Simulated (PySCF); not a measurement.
# How long does BHandHLYP take for C2H5BBrO2?

C2H5BBrO2 (SMILES [CH2]OB(Br)OC) has 11 atoms, and is taken here as neutral and with spin multiplicity 2. A run at the BHandHLYP/def2-TZVP level (233 basis functions) finished in 34 s in PySCF, on 1 thread of an Arm Neoverse V1. Every run below took under five minutes.

Neighbour distances: B–Br 1.93 Å, C–O 1.35 to 1.40 Å, B–O 1.34 to 1.36 Å, C–H 1.09 to 1.10 Å. Single points, computed with PySCF 2.14.0 (with in-house routines). Settings: def2-TZVP (233 functions); unrestricted; density fitting. Each run used 1 thread of an Arm Neoverse V1.

| Method | Energy (hartree) | Dipole (D) | Wall time |
| --- | --- | --- | --- |
| BHandHLYP | −2828.69793 | 2.27 | 34 s |
| M06-2X | −2828.77380 | 2.26 | 66 s |

No cost ratio is given, since the runs differ in settings.

Each time is the wall time of a single run on a host shared with other jobs, which makes it rough. Results belong to these settings; their convergence is not shown here.
